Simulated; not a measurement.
# Timings for GaHO2: PBE, CCSDT(Q) and more

GaHO2 has 4 atoms, and is taken here as neutral and with spin multiplicity 3, which need not be its ground state. A run at the CCSDT(Q)/cc-pVDZ level (60 basis functions) took 12 min, on 1 thread of an Intel Xeon at 2.5 GHz.

Neighbour distances: Ga–O 1.64 to 1.75 Å, O–H 0.96 Å. Single points, computed with an electronic-structure code. Settings: cc-pVDZ (60 functions). Each one ran with 1 thread of an Intel Xeon at 2.5 GHz.

| Method | Energy (hartree) | Correlation energy (hartree) | Dipole (D) | Wall time | Notes |
| --- | --- | --- | --- | --- | --- |
| PBE | −2075.29900 | – | – | 18 s | unrestricted |
| r²SCAN | −2075.66119 | – | 1.44 | 47 s | unrestricted; also forces |
| HF | −2073.42559 | – | – | 30 s | unrestricted |
| B3LYP | −2075.79199 | – | – | 18 s | unrestricted |
| BHLYP | −2075.64776 | – | – | 17 s | unrestricted |
| HSE06 | −2075.32397 | – | – | 19 s | unrestricted |
| B2PLYP | −2075.20116 | – | – | 27 s | 16 frozen orbitals; unrestricted |
| MP2 | −2073.80919 | −0.39035 | – | 90 s | 16 frozen orbitals; restricted open-shell |
| RPA@PBE | −2073.99401 | −0.65054 | – | 38 s | 16 frozen orbitals; unrestricted |
| BCCD(T) | −2073.83677 | −0.41794 | – | 2.5 min | 16 frozen orbitals; restricted open-shell |
| CCSDT(Q) | −2073.83928 | −0.41368 | – | 12 min | 16 frozen orbitals; unrestricted |

No ratio to PBE is drawn for the higher levels, because of different settings or searches for a lower state. MP2 gives 93 % of the correlation energy of BCCD(T). A busy host probably lengthened several of these runs.

The CCSDT(Q) run was launched with `dft run in.yaml --threads 1 --pin off --events-out ev --progress --plain --max-ram 2393MiB`.

Each time is the wall time of a single run on a host shared with other jobs, which makes it rough. The times of the program are those of a development build of December 2026. Unless noted, its times include a search for a lower state from other starts. The results hold for the settings shown, and need not be converged.
